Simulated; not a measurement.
# C5H8N2O: results and run times by method

C5H8N2O (SMILES CCOc1cc[nH]n1) has 16 atoms, and is taken here as neutral and with spin multiplicity 1. A run at the r²SCAN-D4/def2-SVP level (152 basis functions) took 1.7 s, on 4 threads of an Arm Neoverse V2. Every run below took under ten seconds.

Neighbour distances include: C–O 1.34 to 1.42 Å, N–N 1.34 Å, C–N 1.32 to 1.35 Å, C–C 1.37 to 1.52 Å. Single points, run with an electronic-structure code. Each run used 4 threads of an Arm Neoverse V2.

| Method | Basis | Energy (hartree) | Wall time | Notes |
| --- | --- | --- | --- | --- |
| r²SCAN-D4 | def2-SVP (152 functions) | −379.55505 | 1.7 s | no search from other starts |
| HF | STO-3G (48 functions) | −372.97577 | 0.16 s |  |

No cost ratio is given, since the runs differ in settings.

The r²SCAN-D4/def2-SVP run was launched with `dft run input.yaml --threads 4 --pin off --max-ram 7830MiB --events-out events.jsonl --progress --plain --runs-dir runs`.

Times are wall-clock times, each measured once on a host shared with other jobs, which makes it rough. The times of the program are those of a development build of December 2026. Unless noted, its times include a search for a lower state from other starts. The results hold for the settings shown, and need not be converged.
